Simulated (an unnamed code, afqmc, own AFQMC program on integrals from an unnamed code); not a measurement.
What PBE cost for CH4OSi

CH4OSi has 7 atoms, and is taken here as neutral and with spin multiplicity 1.

Neighbour distances: Si–O 1.67 Å, Si–C 1.92 Å, O–H 0.97 Å, C–H 1.10 to 1.11 Å. Single points, run with the unnamed code.

Method   Basis                       Energy (hartree)  Correlation energy (hartree)  Wall time  Hardware                                           Notes
PBE      def2-TZVP (123 functions)   −405.00620        –                             2.8 s      1 thread, AMD EPYC 7R13 (Zen 3)                    unrestricted
r²SCAN   def2-TZVP (123 functions)   −405.19859        –                             5.5 s      1 thread, AMD EPYC 7R13 (Zen 3)                    unrestricted
HF       def2-TZVP (123 functions)   −404.05603        –                             1.8 s      1 × NVIDIA H100 + 1 thread, AMD EPYC 7R13 (Zen 3)  unrestricted
B3LYP    def2-TZVP (123 functions)   −405.31846        –                             3.4 s      1 thread, AMD EPYC 7R13 (Zen 3)                    unrestricted
PBE0     def2-TZVP (123 functions)   −405.03711        –                             3.8 s      1 thread, AMD EPYC 7R13 (Zen 3)                    unrestricted
ωB97M-V  def2-TZVP (123 functions)   −405.22773        –                             9.5 s      1 thread, AMD EPYC 7R13 (Zen 3)                    unrestricted
B2PLYP   def2-TZVP (123 functions)   −405.08214        –                             8.0 s      1 thread, AMD EPYC 7R13 (Zen 3)                    7 frozen orbitals; unrestricted
CCSD(T)  def2-TZVPP (160 functions)  −404.63275        −0.57465                      2.2 s      1 × NVIDIA H100 + 1 thread, AMD EPYC 7R13 (Zen 3)  7 frozen orbitals
CCSD(T)  def2-QZVPP (304 functions)  −404.68250        −0.60986                      3.2 s      1 × NVIDIA H100 + 1 thread, AMD EPYC 7R13 (Zen 3)  7 frozen orbitals

No ratio to PBE/def2-TZVP is drawn for the higher levels, because of different hardware or settings or searches for a lower state. ⟨S²⟩ of the unrestricted determinant reaches 0.17, against 0.00 for a pure spin state.

The geometry is the same as above. Single point, run with afqmc (an in-house AFQMC program). Settings: def2-TZVP (123 functions); unrestricted; 18 correlated electrons; integrals made beforehand. AFQMC/HF (phaseless, with the HF trial state; statistical error 1.22 millihartree) result: energy −404.62606 hartree.

Neighbour distances at the start: Si–O 1.64 Å, Si–C 1.79 Å, O–H 0.98 Å, C–H 1.04 to 1.15 Å. Geometry optimisations, run with the unnamed code.

Method  Basis                      Energy (hartree)  Dipole (D)  Wall time  Hardware
PBE     def2-TZVP (123 functions)  −405.00632        2.27        14 s       2 threads, Arm Neoverse V1
PBE0    def2-SVP (66 functions)    −404.79404        2.40        13 s       1 × NVIDIA H100 + 1 thread, AMD EPYC 7R13 (Zen 3)

No ratio is drawn from the two times, since the runs differ in hardware and settings.

The AFQMC/HF/def2-TZVP run was launched with:
    afqmc ham --method phaseless --trial hf --walkers 2300 --populations 20 --least-time 40 --time-step 0.005 --steps-per-block 20 --equilibration-blocks 112 --max-blocks 4000 --target-error 0.0013 --factor-cut 1e-05 --start spin_pure --seed 7074 --taylor-order 6

Each time is the wall time of a single run on a host shared with other jobs, which makes it rough. Other jobs may have used the GPU too. The times of the unnamed code are those of a development build of December 2026. Unless noted, its times include a search for a lower state from other starts. Results belong to these settings; their convergence is not shown here.
